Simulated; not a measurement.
MoH3SO3Cl at 2 levels of theory: results, times and hardware

MoH3SO3Cl has 9 atoms, and is taken here with a charge of −1 and with spin multiplicity 2. A run at the PBE0/def2-SVPD level (181 basis functions) finished in 26 s, on 2 threads of an AMD EPYC 7R43 (Zen 3).

Neighbour distances: Mo–Cl 2.44 Å, Mo–S 2.09 Å, Mo–O 1.85 to 1.86 Å, O–H 0.96 to 0.97 Å. Single point, run with an electronic-structure code. Settings: def2-SVPD (181 functions); unrestricted; no search from other starts; core potential. PBE0 took 26 s on 2 threads of an AMD EPYC 7R43 (Zen 3). Result: energy −1153.35601 hartree.

Another geometry was used too. Neighbour distances: Mo–Cl 2.43 Å, Mo–S 2.08 Å, Mo–O 1.85 to 1.86 Å, O–H 0.96 Å. Single point with forces, computed with an electronic-structure code. Settings: def2-mTZVP (158 functions); restricted open-shell; core potential. wPBEh took 28 s on 4 threads of an Arm Neoverse V2. Result: energy −1153.91712 hartree.

The PBE0/def2-SVPD run was launched with:
    dft run input.yaml --threads 2 --pin off --max-ram 5220MiB --events-out events.jsonl --progress --plain --runs-dir runs

Times are wall-clock times, each measured once on a host shared with other jobs, which makes it rough. The times of the program are those of a development build of December 2026. Unless noted, its times include a search for a lower state from other starts. Results belong to these settings; their convergence is not shown here.
